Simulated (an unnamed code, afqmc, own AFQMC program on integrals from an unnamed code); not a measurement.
# What PBE and CCSD(T) cost for C2H7HfINO

C2H7HfINO has 13 atoms, and is taken here as neutral and with spin multiplicity 2. A run at the CCSD(T)/def2-TZVPP level (328 basis functions) needed 35 s in the unnamed code, on one NVIDIA H100 GPU and 2 threads of an AMD EPYC 7R13 (Zen 3).

Neighbour distances include: Hf–I 2.77 Å, Hf–O 1.91 Å, Hf–N 2.02 Å, Hf–C 2.99 to 3.12 Å. Single points, computed with the unnamed code. Settings: unrestricted; core potential. Each run used one NVIDIA H100 GPU and 2 threads of an AMD EPYC 7R13 (Zen 3).

| Method | Basis | Energy (hartree) | Correlation energy (hartree) | Wall time | Notes |
| --- | --- | --- | --- | --- | --- |
| PBE | def2-TZVP (256 functions) | −556.09749 | – | 12 s |  |
| r²SCAN | def2-TZVP (256 functions) | −556.37355 | – | 13 s |  |
| B3LYP | def2-TZVP (256 functions) | −556.46626 | – | 11 s |  |
| PBE0 | def2-TZVP (256 functions) | −556.10549 | – | 12 s |  |
| ωB97M-V | def2-TZVP (256 functions) | −556.15696 | – | 15 s |  |
| B2PLYP | def2-TZVP (256 functions) | −555.72922 | – | 13 s | 17 frozen orbitals |
| MP2 | def2-QZVPP (601 functions) | −554.63814 | −1.12222 | 16 s | 17 frozen orbitals |
| CCSD(T) | def2-TZVPP (328 functions) | −554.63354 | −1.12936 | 35 s | 17 frozen orbitals |

No ratio to PBE/def2-TZVP is drawn for the higher levels, because of different settings or searches for a lower state. A busy host probably lengthened several of these runs.

The geometry is the same as above. Single point, run with afqmc (an in-house AFQMC program). Settings: def2-SVP (149 functions); unrestricted; 37 correlated electrons; integrals made beforehand. AFQMC/CISD (phaseless, with the CISD trial state; statistical error 0.91 millihartree) result: energy −554.13924 hartree.

The CCSD(T)/def2-TZVPP run was launched with `dft run in.yaml --threads 2 --pin off --events-out ev --progress --plain --max-ram 49920MiB --backend cuda --devices 0, --max-vram 37GiB`.

Times are wall-clock times, each measured once on a host shared with other jobs, which makes it rough. Other jobs may have used the GPU too. The unnamed code was a development build of December 2026, and later builds may differ in speed. Unless noted, its times include a search for a lower state from other starts. The results hold for the settings shown, and need not be converged.
